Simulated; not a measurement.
# TiTe2 at 11 levels of theory: results, times and hardware

TiTe2 has 3 atoms, and is taken here as neutral and with spin multiplicity 3, which need not be its ground state. A run at the RPA@PBE/def2-TZVP level (145 basis functions) took 6.0 s, on 4 threads of an Arm Neoverse V2, building on an earlier run. Every run below took under a minute.

Neighbour distances: Te–Te 3.35 Å, Ti–Te 2.48 Å. Single points, computed with an electronic-structure code. Settings: unrestricted; no search from other starts. Each run used 4 threads of an Arm Neoverse V2.

| Method | Basis | Energy (hartree) | Correlation energy (hartree) | Wall time | Notes |
| --- | --- | --- | --- | --- | --- |
| LDA | def2-TZVP (145 functions) | −1382.75610 | – | 1.6 s | core potential; started from an earlier run |
| PBE-D4 | def2-TZVP (145 functions) | −1385.33072 | – | 3.2 s | core potential; started from an earlier run |
| B97M-V | def2-TZVP (145 functions) | −1385.30503 | – | 18 s | core potential; started from an earlier run |
| r²SCAN-D4 | def2-TZVP (145 functions) | −1385.73347 | – | 11 s | core potential; started from an earlier run |
| HF | STO-3G (72 functions) | −13934.05736 | – | 1.5 s |  |
| HSE06-D4 | def2-TZVP (145 functions) | −1385.35716 | – | 11 s | core potential; started from an earlier run |
| PBE0-D4 | def2-TZVP (145 functions) | −1385.36768 | – | 11 s | core potential; started from an earlier run |
| r²SCAN0-D4 | def2-TZVP (145 functions) | −1385.64137 | – | 24 s | core potential; started from an earlier run |
| B2PLYP | def2-TZVP (145 functions) | −1385.00704 | – | 10 s | 13 frozen orbitals; core potential; started from an earlier run |
| MP2 | def2-TZVP (145 functions) | −1383.64104 | −1.16246 | 8.5 s | 13 frozen orbitals; core potential; started from an earlier run |
| RPA@PBE | def2-TZVP (145 functions) | −1384.04344 | −1.69327 | 6.0 s | 13 frozen orbitals; core potential; started from an earlier run |

No ratio to PBE-D4/def2-TZVP is drawn for the higher levels, because of a start from an earlier run. ⟨S²⟩ of the unrestricted determinant reaches 2.65, against 2.00 for a pure spin state.

The RPA@PBE/def2-TZVP run was launched with `dft run in.yaml --threads 4 --pin off --events-out ev --progress --plain --max-ram 3916MiB`.

Each time is the wall time of a single run on a shared host, where other jobs can slow it. The times of the program are those of a development build of December 2026. The results hold for the settings shown, and need not be converged.
